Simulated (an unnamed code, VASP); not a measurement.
# CoO at 4 levels of theory: results, times and hardware

The system is a crystal of composition CoO. A relaxation of cell and atoms at the PBEsol0 level (2 atoms, 6×6×5 k mesh) needed 96 s in the unnamed code, on one NVIDIA H100 GPU and 2 threads of an AMD EPYC 7R13 (Zen 3).

Starting cell: 2 atoms, space group P-6m2, edges of 2.828, 2.828 and 2.722 Å, angles of 90°, 90° and 120°, 9.43 Å³ per atom. Relaxations of cell and atoms, run with the unnamed code. Settings: plane waves to 420 eV with PAW; spin-polarised.

| Method | k mesh | Relaxed volume (Å³/atom) | Gap (eV) | Net moment (μB) | Wall time | Hardware |
| --- | --- | --- | --- | --- | --- | --- |
| PBE | 8×8×7 | 9.43 | none | 3.00 | 6.4 s | 2 threads, Arm Neoverse V2 |
| PBEsol | 8×8×7 | 8.96 | none | 3.00 | 13 s | 2 threads, Arm Neoverse V2 |
| PBEsol0 | 6×6×5 | 8.99 | none | 3.00 | 96 s | 1 × NVIDIA H100 + 2 threads, AMD EPYC 7R13 (Zen 3) |

No ratio to PBE is drawn for PBEsol0, since the runs differ in hardware and settings.

The starting cell is the same as at the start above. Relaxations of cell and atoms, run with VASP 6.6.1. Further output: populations. Settings: plane waves to 600 eV with PAW (Co, O); an 8×8×7 k mesh; spin-polarised. Each one ran with 1 MPI rank on an Intel Xeon Platinum 8488C (Sapphire Rapids).

| Method | Relaxed volume (Å³/atom) | Gap (eV) | Net moment (μB) |
| --- | --- | --- | --- |
| PBE | 9.40 | none | 3.00 |
| r²SCAN | 9.26 | none | 3.00 |

The cell relaxes to 9.26 Å³ per atom with r²SCAN, against 9.40 with PBE.

The r²SCAN run was launched with `mpirun -np 1 vasp_std > vasp.out`.

Each time is the wall time of a single run on a host shared with other jobs, which makes it rough. Other jobs may have used the GPU too. The unnamed code was a development build of December 2026, and later builds may differ in speed. With spin, its times can include a search for a lower state. The 6×6×5 mesh is coarse, and a denser one would cost more. Some runs may not have reached the lowest state. The results hold for the settings shown, and need not be converged.
